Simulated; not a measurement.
# The cost of calculations on C2H5AlSi

C2H5AlSi has 9 atoms, and is taken here as neutral and with spin multiplicity 1. A run at the CCSD(T)/def2-TZVPP level (216 basis functions) needed 66 s, on 2 threads of an Arm Neoverse V2.

Neighbour distances include: Al–Si 2.71 Å, Si–C 1.89 Å, Al–C 2.11 to 2.41 Å, C–C 1.22 Å. Single points, computed with an electronic-structure code. Settings: def2-TZVPP (216 functions). Each run used 2 threads of an Arm Neoverse V2.

| Method | Energy (hartree) | Correlation energy (hartree) | HOMO–LUMO gap (eV) | Wall time | Notes |
| --- | --- | --- | --- | --- | --- |
| PBE-D4 | −610.69848 | – | – | 2.9 s |  |
| r²SCAN-D4 | −610.98536 | – | – | 6.5 s |  |
| B3LYP-D4 | −611.14784 | – | – | 3.4 s |  |
| PBE0-D4 | −610.75356 | – | 5.40 | 4.1 s |  |
| ωB97M-V | −611.00905 | – | – | 13 s |  |
| CCSD(T) | −610.02636 | −0.58942 | – | 66 s | 12 frozen orbitals |

On like hardware and at like settings, r²SCAN-D4 took about 2.2 times as long as PBE-D4, ωB97M-V about 4.3 times and CCSD(T) about 23 times.

The CCSD(T) run was launched with `dft run in.yaml --threads 2 --pin off --events-out ev --progress --plain --max-ram 4352MiB`.

Times are wall-clock times, each measured once on a host shared with other jobs, which makes it rough. The program was a development build of December 2026, and later builds may differ in speed. Unless noted, its times include a search for a lower state from other starts. The results hold for the settings shown, and need not be converged.
